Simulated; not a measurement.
# The cost of calculations on Hf2B2

Hf2B2 has 4 atoms, and is taken here as neutral and with spin multiplicity 3, which need not be its ground state. A run at the RPA@PBE/def2-TZVP level (142 basis functions) needed 6.0 s, on 4 threads of an Arm Neoverse V1, building on an earlier run.

Neighbour distances: Hf–Hf 2.54 Å, Hf–B 2.27 to 2.29 Å, B–B 1.56 Å. Single points, run with an electronic-structure code. Settings: def2-TZVP (142 functions); unrestricted; no search from other starts; core potential; started from an earlier run. Hardware for each run: 4 threads of an Arm Neoverse V1.

| Method | Energy (hartree) | Correlation energy (hartree) | Wall time | Notes |
| --- | --- | --- | --- | --- |
| PBE-D4 | −145.47490 | – | 3.8 s |  |
| revPBE-D4 | −145.60836 | – | 4.0 s |  |
| r²SCAN-D4 | −145.49635 | – | 23 s |  |
| BHLYP-D4 | −145.21156 | – | 13 s |  |
| LC-ωPBE | −145.38632 | – | 14 s |  |
| PBE0-D4 | −145.38810 | – | 11 s |  |
| B2PLYP | −145.21452 | – | 11 s | 2 frozen orbitals |
| RPA@PBE | −145.12487 | −1.19161 | 6.0 s | 2 frozen orbitals |

No ratio to PBE-D4 is drawn for the higher levels, because of a start from an earlier run. ⟨S²⟩ of the unrestricted determinant reaches 2.34, against 2.00 for a pure spin state.

The RPA@PBE run was launched with `dft run in.yaml --threads 4 --pin off --events-out ev --progress --plain --max-ram 3916MiB`.

Each time is the wall time of a single run on a host shared with other jobs, which makes it rough. The program was a development build of December 2026, and later builds may differ in speed. The results hold for the settings shown, and need not be converged.
